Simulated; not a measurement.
# Hf16S32 at 3 levels of theory: results, times and hardware

The system is a slab of composition Hf16S32. A run at the HSE06 level (48 atoms, 1×1×1 k mesh) needed 68 s, on one NVIDIA GB300 GPU and 8 threads of an Arm Neoverse V2. Every run below took under five minutes.

Cell: 48 atoms, edges of 14.389, 14.389 and 18.000 Å, angles of 90°, 90° and 120°. Single points with forces, populations and analysis of states, run with an electronic-structure code. Settings: a 1×1×1 k mesh; no spin polarisation. Hardware for each run: one NVIDIA GB300 GPU and 8 threads of an Arm Neoverse V2.
- PBEsol (plane waves to 420 eV with PAW; also stress): 5.2 s; gap 1.06 eV, largest force 0.025 eV/Å
- r²SCAN (plane waves to 500 eV with PAW): 9.9 s; gap 1.51 eV, largest force 0.099 eV/Å
- HSE06 (plane waves to 420 eV with PAW): 68 s; gap 2.02 eV, largest force 0.125 eV/Å

No ratio to PBEsol is drawn for r²SCAN or HSE06, since the runs differ in settings. From PBEsol to HSE06 the gap goes from 1.06 to 2.02 eV.

Each time is the wall time of a single run on a host shared with other jobs, which makes it rough. Other jobs may have used the GPU too. The times of the program are those of a development build of December 2026. Gaps lie between the cell's highest filled and lowest empty level on the k mesh. Results belong to these settings; their convergence is not shown here.
